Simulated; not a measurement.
# How long does CCSD(T) take for C3H8OSSi?

C3H8OSSi (SMILES [SiH3]C1(S)CCO1) has 14 atoms, and is taken here as neutral and with spin multiplicity 1. A run at the CCSD(T)/def2-SVP level (132 basis functions) needed 8.4 s, on 2 threads of an Intel Xeon 6975P-C (Granite Rapids).

Neighbour distances include: C–S 1.84 Å, Si–C 1.91 Å, C–O 1.44 Å, C–C 1.54 to 1.55 Å. Single points, computed with an electronic-structure code. Each run used 2 threads of an Intel Xeon 6975P-C (Granite Rapids).
- MP2 (def2-TZVPP, 320 functions; 14 frozen orbitals): 8.1 s; energy −880.67228 hartree, correlation energy −1.04400 hartree
- CCSD(T) (def2-SVP, 132 functions; 14 frozen orbitals): 8.4 s; energy −880.09547 hartree, correlation energy −0.92935 hartree

No cost ratio is given, since the runs differ in settings.

Another geometry was used too. Neighbour distances include: C–S 1.85 Å, Si–C 1.91 Å, C–O 1.43 Å, C–C 1.53 Å. Single point, run with an electronic-structure code. Settings: def2-SVP (132 functions); no search from other starts. r²SCAN-D4 took 1.8 s on 2 threads of an Intel Xeon 6975P-C (Granite Rapids). Result: energy −881.46263 hartree, HOMO–LUMO gap 5.60 eV.

The CCSD(T)/def2-SVP run was launched with `dft run input.yaml --threads 2 --pin off --max-ram 5220MiB --events-out events.jsonl --progress --plain --runs-dir runs`.

Each time is the wall time of a single run on a host shared with other jobs, which makes it rough. The program was a development build of December 2026, and later builds may differ in speed. Unless noted, its times include a search for a lower state from other starts. The results hold for the settings shown, and need not be converged.
